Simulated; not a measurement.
# The cost of calculations on LiBSiH

LiBSiH (SMILES [Li][B]=[SiH]) has 4 atoms, and is taken here as neutral and with spin multiplicity 2. A run at the r²SCAN-D4/def2-SVP level (46 basis functions) finished in 14 s, on 1 thread of an AMD EPYC 7R43 (Zen 3). Every run below took under a minute.

Neighbour distances: B–Si 1.79 Å, Li–B 1.98 Å, Si–H 1.47 Å. Single points, run with an electronic-structure code. Settings: unrestricted. Hardware for each run: 1 thread of an AMD EPYC 7R43 (Zen 3).

| Method | Basis | Energy (hartree) | Wall time | Notes |
| --- | --- | --- | --- | --- |
| r²SCAN-D4 | def2-SVP (46 functions) | −322.12814 | 14 s | no search from other starts |
| HF | STO-3G (20 functions) | −317.66122 | 1.6 s |  |

No ratio is drawn from the two times, since the runs differ in settings. ⟨S²⟩ of the unrestricted determinant reaches 1.33, against 0.75 for a pure spin state.

The r²SCAN-D4/def2-SVP run was launched with `dft run input.yaml --threads 1 --pin off --max-ram 2610MiB --events-out events.jsonl --progress --plain --runs-dir runs`.

Each time is the wall time of a single run on a shared host, where other jobs can slow it. The program was a development build of December 2026, and later builds may differ in speed. Unless noted, its times include a search for a lower state from other starts. Results belong to these settings; their convergence is not shown here.
